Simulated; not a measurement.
The cost of calculations on Li6H6

Li6H6 has 12 atoms, and is taken here as neutral and with spin multiplicity 1. A run at the CCSD(T)/def2-TZVPP level (198 basis functions) took 47 s, on 4 threads of an Arm Neoverse V1, building on an earlier run.

Neighbour distances: Li–Li 2.46 to 2.85 Å, Li–H 1.80 to 1.87 Å. Single points, computed with an electronic-structure code. Settings: no search from other starts; started from an earlier run. Hardware for each run: 4 threads of an Arm Neoverse V1.

Method     Basis                       Energy (hartree)  Correlation energy (hartree)  HOMO–LUMO gap (eV)  Wall time  Notes
BLYP-D4    def2-TZVP (120 functions)   −48.80308         –                             4.05                1.1 s
PBE-D4     def2-TZVP (120 functions)   −48.66286         –                             4.07                1.2 s      also forces
r²SCAN-D4  def2-TZVP (120 functions)   −48.78374         –                             4.92                2.3 s
PBE0-D4    def2-TZVP (120 functions)   −48.69930         –                             5.73                1.2 s
B2PLYP     def2-TZVP (120 functions)   −48.75835         –                             –                   1.6 s      no frozen orbitals
CCSD(T)    def2-TZVPP (198 functions)  −48.72186         −0.44993                      –                   47 s       no frozen orbitals

No ratio to PBE-D4/def2-TZVP is drawn for the higher levels, since the runs differ in settings.

The CCSD(T)/def2-TZVPP run was launched with:
    dft run in.yaml --threads 4 --pin off --events-out ev --progress --plain --max-ram 3916MiB

Each time is the wall time of a single run on a shared host, where other jobs can slow it. The program was a development build of December 2026, and later builds may differ in speed. The results hold for the settings shown, and need not be converged.
